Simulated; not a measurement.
C2H5FGaN at 2 levels of theory: results, times and hardware

C2H5FGaN has 10 atoms, and is taken here with a charge of −1 and with spin multiplicity 2. A run at the B2GP-PLYP/aug-cc-pVDZ level (173 basis functions) finished in 52 s, on 4 threads of an Arm Neoverse V2. Every run below took under a minute.

Neighbour distances include: Ga–F 1.77 Å, Ga–C 1.94 Å, C–N 1.37 Å, C–C 1.34 Å. Single point with forces, run with an electronic-structure code. Settings: def2-TZVPD (250 functions); restricted open-shell. ωB97X-V took 53 s on 4 threads of an Arm Neoverse V2. Result: energy −2158.52040 hartree.

Another geometry was used too. Neighbour distances include: Ga–F 1.70 Å, Ga–C 1.86 Å, C–N 1.32 Å, C–C 1.29 Å. The geometry need not be a minimum. Single point with forces, run with an electronic-structure code. Settings: aug-cc-pVDZ (173 functions); unrestricted. B2GP-PLYP (13 frozen orbitals) took 52 s on 4 threads of an Arm Neoverse V2. Result: energy −2157.84054 hartree.

The B2GP-PLYP/aug-cc-pVDZ run was launched with:
    dft run in.yaml --threads 4 --pin off --events-out ev --progress --plain --max-ram 10444MiB

Each time is the wall time of a single run on a host shared with other jobs, which makes it rough. The program was a development build of December 2026, and later builds may differ in speed. Unless noted, its times include a search for a lower state from other starts. The results hold for the settings shown, and need not be converged.
